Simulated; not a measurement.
# How long does CCSDT(Q) take for Ge2H3?

Ge2H3 has 5 atoms, and is taken here with a charge of +1 and with spin multiplicity 3, which need not be its ground state. A run at the CCSDT(Q)/cc-pVDZ level (69 basis functions) needed 35 s, on 1 thread of an Arm Neoverse V2.

Neighbour distances: Ge–Ge 2.41 Å, Ge–H 1.55 to 1.60 Å. Single points, run with an electronic-structure code. Settings: unrestricted. Each run used 1 thread of an Arm Neoverse V2.

| Method | Basis | Energy (hartree) | Correlation energy (hartree) | Wall time | Notes |
| --- | --- | --- | --- | --- | --- |
| LDA | cc-pVDZ (69 functions) | −4149.00509 | – | 2.0 s |  |
| PBE | cc-pVDZ (69 functions) | −4154.72997 | – | 4.0 s |  |
| r²SCAN | cc-pVDZ (69 functions) | −4155.33781 | – | 12 s |  |
| HF | cc-pVDZ (69 functions) | −4152.07480 | – | 3.0 s |  |
| B3LYP | cc-pVDZ (69 functions) | −4155.45732 | – | 5.5 s |  |
| PBE0 | cc-pVDZ (69 functions) | −4154.83724 | – | 5.5 s |  |
| ωB97M-V | cc-pVDZ (69 functions) | −4155.11740 | – | 22 s |  |
| B2PLYP | cc-pVDZ (69 functions) | −4154.52083 | – | 5.5 s | 28 frozen orbitals |
| MP2 | 6-31G (64 functions) | −4151.52343 | −0.07898 | 3.2 s | 28 frozen orbitals; also forces |
| RPA@PBE | cc-pVDZ (69 functions) | −4152.34425 | −0.31480 | 6.0 s | 28 frozen orbitals |
| CCSD(T) | cc-pVDZ (69 functions) | −4152.25560 | −0.18080 | 9.5 s | 28 frozen orbitals |
| CCSDT(Q) | cc-pVDZ (69 functions) | −4152.25757 | −0.18276 | 35 s | 28 frozen orbitals |

No ratio to PBE/cc-pVDZ is drawn for the higher levels, because of different settings or searches for a lower state. CCSDT(Q)/cc-pVDZ lies 1.97 millihartree below CCSD(T)/cc-pVDZ.

The CCSDT(Q)/cc-pVDZ run was launched with `dft run in.yaml --threads 1 --pin off --events-out ev --progress --plain --max-ram 2393MiB`.

Times are wall-clock times, each measured once on a shared host, where other jobs can slow it. The program was a development build of December 2026, and later builds may differ in speed. Unless noted, its times include a search for a lower state from other starts. Results belong to these settings; their convergence is not shown here.
